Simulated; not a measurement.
CH3BBrFSi: results and run times by method

CH3BBrFSi (SMILES FB1C[SiH]1Br) has 8 atoms, and is taken here as neutral and with spin multiplicity 1. A run at the CCSD(T)/def2-TZVPP level (225 basis functions) needed 2.5 min, on 4 threads of an Arm Neoverse V1. Every run below took under five minutes.

Neighbour distances include: Si–Br 2.21 Å, Si–C 1.95 Å, B–Si 1.93 Å, B–F 1.31 Å. Single points, computed with an electronic-structure code.

Method     Basis                       Energy (hartree)  Correlation energy (hartree)  HOMO–LUMO gap (eV)  Dipole (D)  Wall time  Hardware                    Notes
PBE-D4     def2-TZVPP (225 functions)  −3027.65959       –                             3.34                1.71        2.4 s      4 threads, Arm Neoverse V1  also forces
r²SCAN-D4  def2-TZVPP (225 functions)  −3028.25633       –                             3.79                1.80        4.6 s      4 threads, Arm Neoverse V1  also forces
HF         def2-SVP (107 functions)    −3024.58717       –                             11.67               2.05        6.9 s      1 thread, Arm Neoverse V2   also forces
PBE0-D4    def2-TZVPP (225 functions)  −3027.78455       –                             5.39                –           3.0 s      4 threads, Arm Neoverse V1
ωB97M-V    def2-TZVPP (225 functions)  −3028.15700       –                             9.49                1.78        12 s       4 threads, Arm Neoverse V1  also forces
ωB97X-V    def2-TZVPP (225 functions)  −3028.04022       –                             9.84                –           8.0 s      4 threads, Arm Neoverse V1
B2PLYP     def2-TZVPP (225 functions)  −3027.75515       –                             –                   –           6.0 s      4 threads, Arm Neoverse V1  17 frozen orbitals
MP2        def2-QZVPP (420 functions)  −3026.53653       −1.26713                      –                   –           20 s       4 threads, Arm Neoverse V1  17 frozen orbitals
CCSD(T)    def2-TZVPP (225 functions)  −3026.16869       −0.96462                      –                   –           2.5 min    4 threads, Arm Neoverse V1  17 frozen orbitals

At the same numerical settings on the same kind of machine, r²SCAN-D4/def2-TZVPP took about 1.9 times as long as PBE-D4/def2-TZVPP, and ωB97M-V/def2-TZVPP about 5.0 times. No ratio to PBE-D4/def2-TZVPP is drawn for the other higher levels, since the runs differ in settings.

The CCSD(T)/def2-TZVPP run was launched with:
    dft run in.yaml --threads 4 --pin off --events-out ev --progress --plain --max-ram 10444MiB

Each time is the wall time of a single run on a shared host, where other jobs can slow it. The times of the program are those of a development build of December 2026. Unless noted, its times include a search for a lower state from other starts. Results belong to these settings; their convergence is not shown here.
